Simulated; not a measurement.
# CH4OSSi: results and run times by method

CH4OSSi has 8 atoms, and is taken here as neutral and with spin multiplicity 1. A run at the CCSD(T)/def2-TZVPP level (202 basis functions) took 6.0 s, on 8 threads of an Intel Xeon 6975P-C (Granite Rapids).

Neighbour distances include: C–S 1.62 Å, Si–C 1.90 Å, C–O 1.33 Å, Si–H 1.48 Å. The geometry need not be a minimum. Single points, computed with an electronic-structure code. Each one ran with 8 threads of an Intel Xeon 6975P-C (Granite Rapids).

| Method | Basis | Energy (hartree) | Correlation energy (hartree) | HOMO–LUMO gap (eV) | Wall time | Notes |
| --- | --- | --- | --- | --- | --- | --- |
| LDA | def2-TZVPP (202 functions) | −800.03442 | – | – | 0.45 s |  |
| PBE-D4 | def2-TZVPP (202 functions) | −803.03028 | – | – | 0.45 s |  |
| B97M-V | def2-TZVPP (202 functions) | −803.27417 | – | – | 1.4 s |  |
| r²SCAN-D4 | def2-TZVPP (202 functions) | −803.36141 | – | – | 0.80 s |  |
| B3LYP-D4 | def2-TZVPP (202 functions) | −803.52627 | – | – | 0.55 s |  |
| PBE0-D4 | def2-TZVPP (202 functions) | −803.08787 | – | 4.82 | 0.65 s |  |
| ωB97M-V | def2-TZVPP (202 functions) | −803.38729 | – | – | 1.3 s |  |
| PBE-QIDH | def2-TZVPP (202 functions) | −802.89245 | – | – | 1.1 s | 12 frozen orbitals |
| MP2 | def2-QZVPP (374 functions) | −802.34725 | −0.74731 | – | 3.5 s | 12 frozen orbitals |
| RPA@PBE | def2-TZVPP (202 functions) | −802.67246 | −1.15644 | – | 0.95 s | 12 frozen orbitals |
| CCSD(T) | def2-TZVPP (202 functions) | −802.33852 | −0.76406 | – | 6.0 s | 12 frozen orbitals |

On like hardware and at like settings, ωB97M-V/def2-TZVPP took about as long as B97M-V/def2-TZVPP, PBE-QIDH/def2-TZVPP about 0.78 times as long and CCSD(T)/def2-TZVPP about 4.5 times as long. A ratio under one can come from fewer iterations or a quieter host. No ratio to B97M-V/def2-TZVPP is drawn for the other higher levels, because of different settings or a very short run.

The CCSD(T)/def2-TZVPP run was launched with `dft run in.yaml --threads 8 --pin off --events-out ev --progress --plain --max-ram 19148MiB`.

Each time is the wall time of a single run on a shared host, where other jobs can slow it. The times of the program are those of a development build of December 2026. Unless noted, its times include a search for a lower state from other starts. The results hold for the settings shown, and need not be converged.
